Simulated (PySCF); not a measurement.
# C7H9: results and run times by method

C7H9 (SMILES C=C[CH+]CC#CC) has 16 atoms, and is taken here with a charge of +1 and with spin multiplicity 1. A TDDFT calculation at the PBE0/def2-SVPD level (212 basis functions) finished in 22 s in PySCF, on 1 thread of an AMD EPYC 9R14 (Zen 4).

Neighbour distances: C–C 1.21 to 1.45 Å, C–H 1.08 to 1.11 Å. TDDFT calculations with polarisability and fields on a grid, run with PySCF 2.14.0 (with in-house routines). Settings: density fitting. Each run used 1 thread of an AMD EPYC 9R14 (Zen 4).
- revPBE (6-31G, 81 functions; 1 singlet): 15 s; lowest singlet excitation 1.30 eV, HOMO–LUMO gap 1.24 eV
- PBE0 (def2-SVPD, 212 functions; 6 singlets and 2 triplets): 22 s; lowest singlet excitation 1.77 eV, HOMO–LUMO gap 2.91 eV

No ratio is drawn from the two times, since the runs differ in settings.

Each time is the wall time of a single run on a shared host, where other jobs can slow it. The results hold for the settings shown, and need not be converged.
